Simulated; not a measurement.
# How long does r²SCAN take for W3SiC2?

The system is a crystal of composition W3SiC2. A relaxation of cell and atoms at the r²SCAN level (12 atoms, 12×12×6 k mesh) finished in 8.7 min, on 2 threads of an Arm Neoverse V2. Every run below took under ten minutes.

Starting cell: 12 atoms, space group P-62m, edges of 5.172, 5.172 and 6.107 Å, angles of 90°, 90° and 120°, 11.79 Å³ per atom. Relaxation of cell and atoms, run with an electronic-structure code. Settings: plane waves to 500 eV with PAW; a 12×12×6 k mesh; no spin polarisation. r²SCAN took 8.7 min on 2 threads of an Arm Neoverse V2. Result: relaxed volume 12.04 Å³/atom, no gap.

Starting cell: 12 atoms, space group P-62m, edges of 5.140, 5.140 and 6.109 Å, angles of 90°, 90° and 120°, 11.65 Å³ per atom. Relaxation of cell and atoms, computed with an electronic-structure code. Further output: fields on a grid. Settings: plane waves to 420 eV with PAW; a 12×12×6 k mesh; no spin polarisation. PBEsol took 6.6 min on 2 threads of an Arm Neoverse V2. Result: relaxed volume 11.90 Å³/atom, no gap.

The r²SCAN run was launched with `dft run input.yaml --threads 2 --pin off --max-ram 5120MiB --backend cpu --events-out ev --progress --plain --runs-dir out`.

Times are wall-clock times, each measured once on a shared host, where other jobs can slow it. The times of the program are those of a development build of December 2026. The results hold for the settings shown, and need not be converged.
